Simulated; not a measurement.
# Timings for C4H4O2Ti: LDA, CCSD(T) and more

C4H4O2Ti (SMILES C#[C][Ti]([OH])([OH])[C]#C) has 11 atoms, and is taken here as neutral and with spin multiplicity 1. A run at the CCSD(T)/def2-SVP level (135 basis functions) needed 8.5 s, on 4 threads of an Intel Xeon 6975P-C (Granite Rapids).

Neighbour distances include: Ti–O 1.77 Å, Ti–C 2.03 Å, C–C 1.22 Å, O–H 0.96 Å. Single points, run with an electronic-structure code. Hardware for each run: 4 threads of an Intel Xeon 6975P-C (Granite Rapids).

| Method | Basis | Energy (hartree) | Correlation energy (hartree) | HOMO–LUMO gap (eV) | Dipole (D) | Wall time | Notes |
| --- | --- | --- | --- | --- | --- | --- | --- |
| LDA | def2-TZVPP (306 functions) | −1150.33293 | – | 3.05 | – | 1.3 s |  |
| BLYP-D4 | def2-TZVPP (306 functions) | −1154.85976 | – | 3.03 | – | 2.2 s |  |
| B97M-V | def2-TZVPP (306 functions) | −1154.61115 | – | 3.38 | – | 7.0 s |  |
| r²SCAN-D4 | def2-TZVPP (306 functions) | −1154.67629 | – | 3.39 | 1.08 | 3.9 s | also forces |
| HF | pcseg-2 (292 functions) | −1152.02052 | – | – | 1.43 | 3.5 s | also forces |
| HSE06-D4 | def2-TZVPP (306 functions) | −1154.27851 | – | 4.35 | – | 3.4 s |  |
| PBE0-D4 | def2-TZVPP (306 functions) | −1154.30228 | – | 5.12 | – | 2.9 s |  |
| r²SCANh-D4 | def2-TZVPP (306 functions) | −1154.63774 | – | 4.16 | – | 4.7 s |  |
| B2PLYP | def2-TZVPP (306 functions) | −1154.47683 | – | – | – | 6.5 s | 11 frozen orbitals |
| MP2 | def2-TZVPP (306 functions) | −1153.55001 | −1.50836 | – | – | 4.8 s | 11 frozen orbitals |
| RPA@PBE | def2-TZVPP (306 functions) | −1154.25324 | −2.34025 | – | – | 7.5 s | 11 frozen orbitals |
| CCSD(T) | def2-SVP (135 functions) | −1152.81055 | −1.26466 | – | – | 8.5 s | 11 frozen orbitals |

At the same numerical settings on the same kind of machine, B2PLYP/def2-TZVPP took about 5.0 times as long as LDA/def2-TZVPP, MP2/def2-TZVPP about 3.7 times and RPA@PBE/def2-TZVPP about 5.8 times. No ratio to LDA/def2-TZVPP is drawn for r²SCAN-D4/def2-TZVPP or CCSD(T)/def2-SVP, since the runs differ in settings.

The CCSD(T)/def2-SVP run was launched with `dft run in.yaml --threads 4 --pin off --events-out ev --progress --plain --max-ram 11315MiB`.

Times are wall-clock times, each measured once on a host shared with other jobs, which makes it rough. The program was a development build of December 2026, and later builds may differ in speed. Unless noted, its times include a search for a lower state from other starts. Results belong to these settings; their convergence is not shown here.
